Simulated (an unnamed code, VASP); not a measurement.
# ScGa3P4: PBEsol and r²SCAN

The system is a crystal of composition ScGa3P4. A relaxation of cell and atoms at the r²SCAN+rVV10 level (8 atoms, 6×6×6 k mesh) finished in 27 min in VASP, with 1 MPI rank on an Intel Xeon.

Starting cell: 8 atoms, space group Im-3m, edges of 5.478 Å, angles of 109.5°, 15.81 Å³ per atom. Relaxation of cell and atoms, computed with VASP 6.6.1. Settings: plane waves to 550 eV with PAW (Ga_d, P, Sc_sv); a 6×6×6 k mesh; no spin polarisation. r²SCAN+rVV10 took 27 min with 1 MPI rank on an Intel Xeon. Result: relaxed volume 16.25 Å³/atom, no gap.

The time of r²SCAN+rVV10 includes a first relaxation with PBE, which took 7.0 min.

Starting cell: 8 atoms, space group I-43m, edges of 6.185 Å, angles of 109.5°, 22.76 Å³ per atom. Relaxation of cell and atoms, run with the unnamed code. Settings: plane waves to 420 eV with PAW; a 4×4×4 k mesh; no spin polarisation; PBEsol. Result: relaxed volume 15.81 Å³/atom, no gap.

Each step of the r²SCAN+rVV10 run was launched with `mpirun -np 1 vasp_std > vasp.out`.

Each time is the wall time of a single run on a host shared with other jobs, which makes it rough. The unnamed code was a development build of December 2026. Results belong to these settings; their convergence is not shown here.
